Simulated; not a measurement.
# Timings for C2H11ClSi3: r²SCAN, CCSD(T) and more

C2H11ClSi3 (SMILES CC([SiH2][SiH3])[SiH2]Cl) has 17 atoms, and is taken here as neutral and with spin multiplicity 1. A run at the CCSD(T)/def2-SVP level (155 basis functions) took 29 s, on 4 threads of an Arm Neoverse V1. Every run below took under a minute.

Neighbour distances include: Si–Cl 2.09 Å, Si–Si 2.36 Å, Si–C 1.88 to 1.91 Å, C–C 1.54 Å. Single points, run with an electronic-structure code. Hardware for each run: 4 threads of an Arm Neoverse V1.

| Method | Basis | Energy (hartree) | Correlation energy (hartree) | Wall time | Notes |
| --- | --- | --- | --- | --- | --- |
| MP2 | def2-TZVPP (384 functions) | −1409.48948 | −0.92420 | 15 s | 22 frozen orbitals |
| CCSD(T) | def2-SVP (155 functions) | −1408.85969 | −0.84508 | 29 s | 22 frozen orbitals |

No cost ratio is given, since the runs differ in settings.

Another geometry was used too. Neighbour distances include: Si–Cl 2.02 Å, Si–Si 2.31 Å, Si–C 1.90 to 1.92 Å, C–C 1.53 Å. Single point, computed with an electronic-structure code. Settings: def2-SVP (155 functions); no search from other starts. r²SCAN-D4 took 2.8 s on 4 threads of an Arm Neoverse V1. Result: energy −1410.91881 hartree.

The CCSD(T)/def2-SVP run was launched with `dft run input.yaml --threads 4 --pin off --max-ram 7830MiB --events-out events.jsonl --progress --plain --runs-dir runs`.

Each time is the wall time of a single run on a host shared with other jobs, which makes it rough. The program was a development build of December 2026, and later builds may differ in speed. Unless noted, its times include a search for a lower state from other starts. The results hold for the settings shown, and need not be converged.
